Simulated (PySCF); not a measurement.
# What r²SCAN and TPSSh cost for C5H7CeS2

C5H7CeS2 has 15 atoms, and is taken here with a charge of +1 and with spin multiplicity 1. A run at the TPSSh level (171 basis functions) took 18 s in PySCF, on 4 threads of an Arm Neoverse V1, building on an earlier run. Every run below took under a minute.

Neighbour distances include: Ce–S 2.56 Å, Ce–C 2.59 to 2.61 Å, C–C 1.42 Å, S–H 1.36 Å. Single points with forces, run with PySCF 2.14.0. Settings: Ce lcecp-2-SVP with ECP46, C def2-SVP, H def2-SVP, S def2-SVP (171 functions); density fitting; started from an earlier run. Each run used 4 threads of an Arm Neoverse V1.
- r²SCAN: 19 s; energy −1029.03093 hartree, HOMO–LUMO gap 3.10 eV
- TPSSh: 18 s; energy −1029.24114 hartree, HOMO–LUMO gap 3.56 eV

No ratio is drawn from the two times, because of a start from an earlier run.

The TPSSh run was launched with `OMP_NUM_THREADS=4 python run.py`.

Times are wall-clock times, each measured once on a shared host, where other jobs can slow it. The results hold for the settings shown, and need not be converged.
